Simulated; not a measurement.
# What LDA and revPBE0 cost for CH4O2Sn

CH4O2Sn has 8 atoms, and is taken here as neutral and with spin multiplicity 3, which need not be its ground state. A run at the revPBE0/def2-SVP level (88 basis functions) needed 11 s, on 2 threads of an Arm Neoverse V1. Every run below took under a minute.

Neighbour distances include: Sn–O 2.02 to 2.45 Å, C–O 1.21 Å, Sn–H 1.79 Å, O–H 0.96 Å. Single points, run with an electronic-structure code. Settings: core potential. Hardware for each run: 2 threads of an Arm Neoverse V1.
- LDA (def2-mTZVP, 115 functions; unrestricted; also forces): 13 s; energy −403.41228 hartree, dipole 0.59 D
- B97M-V (def2-TZVP, 167 functions; unrestricted; also forces): 52 s; energy −405.17036 hartree, dipole 0.50 D
- revPBE0 (def2-SVP, 88 functions; restricted open-shell): 11 s; energy −404.92158 hartree

No ratio to LDA/def2-mTZVP is drawn for B97M-V/def2-TZVP or revPBE0/def2-SVP, since the runs differ in settings.

The revPBE0/def2-SVP run was launched with `dft run in.yaml --threads 2 --pin off --events-out ev --progress --plain --max-ram 4352MiB`.

Times are wall-clock times, each measured once on a host shared with other jobs, which makes it rough. The times of the program are those of a development build of December 2026. Unless noted, its times include a search for a lower state from other starts. The results hold for the settings shown, and need not be converged.
